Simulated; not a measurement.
# The cost of calculations on Ta11N20H

The system is a supercell of composition Ta11N20H with a charge of −3 per cell. A run at the HSE06 level (32 atoms, 1×1×1 shifted k mesh) needed 80 s, on 8 threads of an Intel Xeon Platinum 8175M (Skylake), building on an earlier run. Every run below took under five minutes.

Cell: 32 atoms, edges of 5.462, 10.924 and 10.235 Å, angles of 90°, 90° and 138.4°, 12.67 Å³ per atom. Single points with forces, run with an electronic-structure code. Settings: a 1×1×1 shifted k mesh; spin-polarised; total moment held. Each one ran with 8 threads of an Intel Xeon Platinum 8175M (Skylake).

| Method | Basis | Gap (eV) | Largest force (eV/Å) | Net moment (μB) | Wall time | Notes |
| --- | --- | --- | --- | --- | --- | --- |
| LDA | PAW (an earlier set), 420 eV | 0.41 | 0.330 | 1.00 | 6.3 s |  |
| r²SCAN | PAW (an earlier set), 500 eV | 0.99 | 0.544 | 1.00 | 13 s |  |
| HSE06 | PAW (an earlier set), 420 eV | 1.86 | 0.968 | 1.00 | 80 s | started from an earlier run; also populations, field gradients and analysis of states |

No ratio to LDA is drawn for r²SCAN or HSE06, since the runs differ in settings. The gap is 1.45 eV wider with HSE06 than with LDA. At one k point in this cell, the results of HSE06 may be off.

The HSE06 run was launched with `dft run input.yaml --threads 8 --pin off --max-ram 19783MiB --backend cpu --events-out ev --progress --plain --runs-dir out`.

Each time is the wall time of a single run on a shared host, where other jobs can slow it. The times of the program are those of a development build of December 2026. With spin, its times can include a search for a lower state. Gaps lie between the cell's highest filled and lowest empty level on the k mesh. The 1×1×1 mesh is coarse, and a denser one would cost more. Results belong to these settings; their convergence is not shown here.
